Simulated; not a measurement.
# C2H4BN at 2 levels of theory: results, times and hardware

C2H4BN has 8 atoms, and is taken here with a charge of −1 and with spin multiplicity 2. A run at the B2GP-PLYP/6-31++G** level (96 basis functions) needed 47 s, on 2 threads of an Arm Neoverse V1.

Neighbour distances include: C–N 1.17 Å, B–C 1.45 to 1.50 Å, N–H 1.00 Å, C–H 1.09 Å. Single point with forces, run with an electronic-structure code. Settings: 6-31++G** (96 functions); unrestricted. B2GP-PLYP (4 frozen orbitals) took 47 s on 2 threads of an Arm Neoverse V1. Result: energy −157.93617 hartree.

Another geometry was used too. Neighbour distances include: C–N 0.77 Å, B–C 1.42 to 1.47 Å, N–H 1.24 Å, C–H 1.10 to 1.29 Å. The geometry need not be a minimum. Single point with forces, computed with an electronic-structure code. Settings: cc-pVTZ (176 functions); unrestricted. BHLYP-D3(BJ) took 22 s on 2 threads of an Arm Neoverse V1. Result: energy −157.19808 hartree.

The B2GP-PLYP/6-31++G** run was launched with `dft run in.yaml --threads 2 --pin off --events-out ev --progress --plain --max-ram 4352MiB`.

Times are wall-clock times, each measured once on a host shared with other jobs, which makes it rough. The program was a development build of December 2026, and later builds may differ in speed. Unless noted, its times include a search for a lower state from other starts. Results belong to these settings; their convergence is not shown here.
